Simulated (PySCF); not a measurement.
# The cost of calculations on C6H11F

C6H11F (SMILES CCC=CCCF) has 18 atoms, and is taken here as neutral and with spin multiplicity 1. An NMR calculation at the PBE0/pcseg-1 level (153 basis functions) finished in 16 s in PySCF, on 1 thread of an Arm Neoverse V1. Every run below took under a minute.

Neighbour distances: C–F 1.37 Å, C–C 1.32 to 1.53 Å, C–H 1.08 to 1.10 Å. NMR calculations, run with PySCF 2.14.0 (with in-house routines). Settings: density fitting. Each run used 1 thread of an Arm Neoverse V1.

| Method | Basis | Mean C shielding (ppm) | Mean H shielding (ppm) | HOMO–LUMO gap (eV) | Wall time | Notes |
| --- | --- | --- | --- | --- | --- | --- |
| HCTH407 | pcSseg-1 (174 functions) | 108.5 | 28.59 | 5.53 | 33 s | also field gradients |
| PBE0 | pcseg-1 (153 functions) | 120.2 | 28.81 | 7.63 | 16 s |  |

No ratio is drawn from the two times, since the runs differ in settings.

Times are wall-clock times, each measured once on a host shared with other jobs, which makes it rough. Results belong to these settings; their convergence is not shown here.
